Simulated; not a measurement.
# What PBE and r²SCAN cost for Cs2W3Sn

The system is a crystal of composition Cs2W3Sn. A run at the r²SCAN level (6 atoms, 10×10×2 k mesh) needed 47 s, on 1 thread of an Arm Neoverse V2.

Cell: 6 atoms, space group P4mm, edges of 3.246, 3.246 and 16.109 Å, angles of 90°, 28.29 Å³ per atom. Single points with forces and stress, computed with an electronic-structure code. Settings: a 10×10×2 k mesh; no spin polarisation. Each one ran with 1 thread of an Arm Neoverse V2.
- PBE (plane waves to 420 eV with PAW; also bands on a path, DOS, Bader charges, populations and fields on a grid): 2.7 min; no gap, pressure 0.0 GPa, largest force 0.004 eV/Å
- r²SCAN (plane waves to 500 eV with PAW): 47 s; no gap, pressure −1.2 GPa, largest force 0.521 eV/Å

No cost ratio is given, since the runs differ in settings.

The r²SCAN run was launched with `dft run input.yaml --threads 1 --pin off --max-ram 2560MiB --backend cpu --events-out ev --progress --plain --runs-dir out`.

Times are wall-clock times, each measured once on a shared host, where other jobs can slow it. The program was a development build of December 2026, and later builds may differ in speed. Results belong to these settings; their convergence is not shown here.
